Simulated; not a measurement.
# CHBBrF at 2 levels of theory: results, times and hardware

CHBBrF (SMILES FB[C]Br) has 5 atoms, and is taken here as neutral and with spin multiplicity 1. A run at the r²SCAN-D4/def2-SVP level (79 basis functions) needed 3.9 s, on 1 thread of an Intel Xeon at 2.5 GHz (Skylake/Cascade Lake). Every run below took under ten seconds.

Neighbour distances: C–Br 1.78 Å, B–F 1.33 Å, B–C 1.40 Å, B–H 1.19 Å. Single points, computed with an electronic-structure code. Each run used 1 thread of an Intel Xeon at 2.5 GHz (Skylake/Cascade Lake).

| Method | Basis | Energy (hartree) | Wall time | Notes |
| --- | --- | --- | --- | --- |
| r²SCAN-D4 | def2-SVP (79 functions) | −2736.94640 | 3.9 s | no search from other starts |
| HF | STO-3G (34 functions) | −2704.96847 | 0.85 s |  |

No ratio is drawn from the two times, since the runs differ in settings.

The r²SCAN-D4/def2-SVP run was launched with `dft run input.yaml --threads 1 --pin off --max-ram 2610MiB --events-out events.jsonl --progress --plain --runs-dir runs`.

Times are wall-clock times, each measured once on a shared host, where other jobs can slow it. The times of the program are those of a development build of December 2026. Unless noted, its times include a search for a lower state from other starts. Results belong to these settings; their convergence is not shown here.
